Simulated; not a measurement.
# What PBE and HSE06 cost for Ga16As15P

The system is a supercell of composition Ga16As15P with a charge of +1 per cell. A run at the HSE06 level (32 atoms, 1×1×1 shifted k mesh) finished in 2.3 min, on 8 threads of an Intel Xeon 6975P-C (Granite Rapids), building on an earlier run. Every run below took under five minutes.

Cell: 32 atoms, edges of 9.812 Å, angles of 109.5°, 22.72 Å³ per atom. Single points with forces, run with an electronic-structure code. Settings: a 1×1×1 shifted k mesh; spin-polarised; total moment held. Each run used 8 threads of an Intel Xeon 6975P-C (Granite Rapids).
- PBE (plane waves to 550 eV with PAW (an earlier set)): 13 s; gap 0.05 eV, largest force 0.023 eV/Å, net moment 1.00 μB
- r²SCAN (plane waves to 500 eV with PAW (an earlier set)): 15 s; gap 0.08 eV, largest force 0.056 eV/Å, net moment 1.00 μB
- HSE06 (plane waves to 420 eV with PAW (an earlier set); started from an earlier run; also populations, field gradients and analysis of states): 2.3 min; largest force 0.051 eV/Å

No ratio to PBE is drawn for r²SCAN or HSE06, since the runs differ in settings. At one k point in this cell, the results of HSE06 may be off.

The HSE06 run was launched with `dft run input.yaml --threads 8 --pin off --max-ram 19783MiB --backend cpu --events-out ev --progress --plain --runs-dir out`.

Each time is the wall time of a single run on a host shared with other jobs, which makes it rough. The times of the program are those of a development build of December 2026. With spin, its times can include a search for a lower state. Gaps lie between the cell's highest filled and lowest empty level on the k mesh. The 1×1×1 mesh is coarse, and a denser one would cost more. The results hold for the settings shown, and need not be converged.
